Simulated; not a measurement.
# The cost of calculations on CH2FGaSe

CH2FGaSe (SMILES F[CH]1[GaH][Se]1) has 6 atoms, and is taken here as neutral and with spin multiplicity 3, which need not be its ground state. A run at the r²SCAN50-D3(BJ)/x2c-TZVPPall level (186 basis functions) finished in 37 s, on 4 threads of an Arm Neoverse V2. Every run below took under a minute.

Neighbour distances include: Ga–Se 2.29 Å, C–Se 2.03 Å, Ga–C 1.95 Å, C–F 1.37 Å. Single points, run with an electronic-structure code. Settings: unrestricted. Each one ran with 4 threads of an Arm Neoverse V2.

| Method | Basis | Energy (hartree) | Dipole (D) | Wall time | Notes |
| --- | --- | --- | --- | --- | --- |
| SVWN5 | def2-mTZVPP (125 functions) | −4458.06544 | 1.28 | 3.2 s | also forces |
| r²SCAN50-D3(BJ) | x2c-TZVPPall (186 functions) | −4512.65950 | – | 37 s |  |

No ratio is drawn from the two times, since the runs differ in settings.

The r²SCAN50-D3(BJ)/x2c-TZVPPall run was launched with `dft run in.yaml --threads 4 --pin off --events-out ev --progress --plain --max-ram 10444MiB`.

Times are wall-clock times, each measured once on a shared host, where other jobs can slow it. The program was a development build of December 2026, and later builds may differ in speed. Unless noted, its times include a search for a lower state from other starts. The results hold for the settings shown, and need not be converged.
